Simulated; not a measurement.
W3S8: results and run times by method

W3S8 has 11 atoms, and is taken here with a charge of −1 and with spin multiplicity 2. A run at the PBE0-D4/def2-SVP level (240 basis functions) took 25 s, on 4 threads of an Intel Xeon Platinum 8488C (Sapphire Rapids). Every run below took under a minute.

Neighbour distances: W–W 2.98 Å, W–S 2.11 to 2.38 Å. Single points, computed with an electronic-structure code. Settings: def2-SVP (240 functions); unrestricted; no search from other starts; core potential. Each one ran with 4 threads of an Intel Xeon Platinum 8488C (Sapphire Rapids).

Method     Energy (hartree)  Wall time  Notes
PBE-D4     −3385.33397       12 s       started from an earlier run
r²SCAN-D4  −3386.43640       29 s       started from an earlier run
PBE0-D4    −3385.37474       25 s

No ratio to PBE-D4 is drawn for r²SCAN-D4 or PBE0-D4, because of different settings or a start from an earlier run.

The PBE0-D4 run was launched with:
    dft run in.yaml --threads 4 --pin off --events-out ev --progress --plain --max-ram 6963MiB

Times are wall-clock times, each measured once on a host shared with other jobs, which makes it rough. The times of the program are those of a development build of December 2026. Results belong to these settings; their convergence is not shown here.
